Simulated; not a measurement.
# How long does r²SCAN take for C5H9BSi?

C5H9BSi (SMILES BC1=C([SiH3])C=CC1) has 16 atoms, and is taken here as neutral and with spin multiplicity 1. A run at the r²SCAN-D4/def2-SVP level (147 basis functions) needed 9.3 s, on 2 threads of an AMD EPYC (Zen 3). Every run below took under ten seconds.

Neighbour distances include: Si–C 1.88 Å, C–C 1.34 to 1.51 Å, B–C 1.52 Å, Si–H 1.46 to 1.47 Å. Single points, run with an electronic-structure code. Each one ran with 2 threads of an AMD EPYC (Zen 3).
- r²SCAN-D4 (def2-SVP, 147 functions; no search from other starts): 9.3 s; energy −509.81643 hartree, HOMO–LUMO gap 3.24 eV
- HF (STO-3G, 48 functions): 1.7 s; energy −502.19599 hartree

No cost ratio is given, since the runs differ in settings.

The r²SCAN-D4/def2-SVP run was launched with `dft run input.yaml --threads 2 --pin off --max-ram 5220MiB --events-out events.jsonl --progress --plain --runs-dir runs`.

Each time is the wall time of a single run on a host shared with other jobs, which makes it rough. The times of the program are those of a development build of December 2026. Unless noted, its times include a search for a lower state from other starts. Results belong to these settings; their convergence is not shown here.
